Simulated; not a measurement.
# What HF and r²SCAN cost for CH4ClFSiTe

CH4ClFSiTe (SMILES C[SiH](Cl)[Te]F) has 9 atoms, and is taken here as neutral and with spin multiplicity 1. A run at the r²SCAN-D4/def2-SVP level (110 basis functions) finished in 2.4 s, on 2 threads of an Arm Neoverse V1. Every run below took under ten seconds.

Neighbour distances include: Si–Te 2.51 Å, Te–F 2.01 Å, Si–Cl 2.03 Å, Si–C 1.90 Å. Single points, computed with an electronic-structure code. Hardware for each run: 2 threads of an Arm Neoverse V1.
- r²SCAN-D4 (def2-SVP, 110 functions; no search from other starts; core potential): 2.4 s; energy −1157.76960 hartree
- HF (STO-3G, 59 functions): 0.58 s; energy −7425.15374 hartree

No cost ratio is given, since the runs differ in settings.

The r²SCAN-D4/def2-SVP run was launched with `dft run input.yaml --threads 2 --pin off --max-ram 4350MiB --events-out events.jsonl --progress --plain --runs-dir runs`.

Times are wall-clock times, each measured once on a shared host, where other jobs can slow it. The program was a development build of December 2026, and later builds may differ in speed. Unless noted, its times include a search for a lower state from other starts. The results hold for the settings shown, and need not be converged.
